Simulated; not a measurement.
# How long does CCSD(T) take for C2H4BN?

C2H4BN has 8 atoms, and is taken here as neutral and with spin multiplicity 1. A run at the CCSD(T)/def2-TZVPP level (180 basis functions) needed 42 s, on 2 threads of an Arm Neoverse V1. Every run below took under a minute.

Neighbour distances include: C–N 1.40 Å, B–N 1.41 Å, C–C 1.44 Å, B–C 1.68 to 1.87 Å. Single points, run with an electronic-structure code. Settings: def2-TZVPP (180 functions). Each one ran with 2 threads of an Arm Neoverse V1.
- PBE-D4: 1.9 s; energy −157.96752 hartree
- r²SCAN-D4: 3.9 s; energy −158.07446 hartree
- B3LYP-D4: 2.5 s; energy −158.18017 hartree
- PBE0-D4: 2.5 s; energy −157.97548 hartree, HOMO–LUMO gap 4.05 eV
- ωB97M-V: 8.0 s; energy −158.09605 hartree
- CCSD(T) (4 frozen orbitals): 42 s; energy −157.81942 hartree, correlation energy −0.69861 hartree

At the same numerical settings on the same kind of machine, r²SCAN-D4 took about 2.1 times as long as PBE-D4, ωB97M-V about 4.3 times and CCSD(T) about 23 times.

The CCSD(T) run was launched with `dft run in.yaml --threads 2 --pin off --events-out ev --progress --plain --max-ram 4352MiB`.

Times are wall-clock times, each measured once on a host shared with other jobs, which makes it rough. The times of the program are those of a development build of December 2026. Unless noted, its times include a search for a lower state from other starts. Results belong to these settings; their convergence is not shown here.
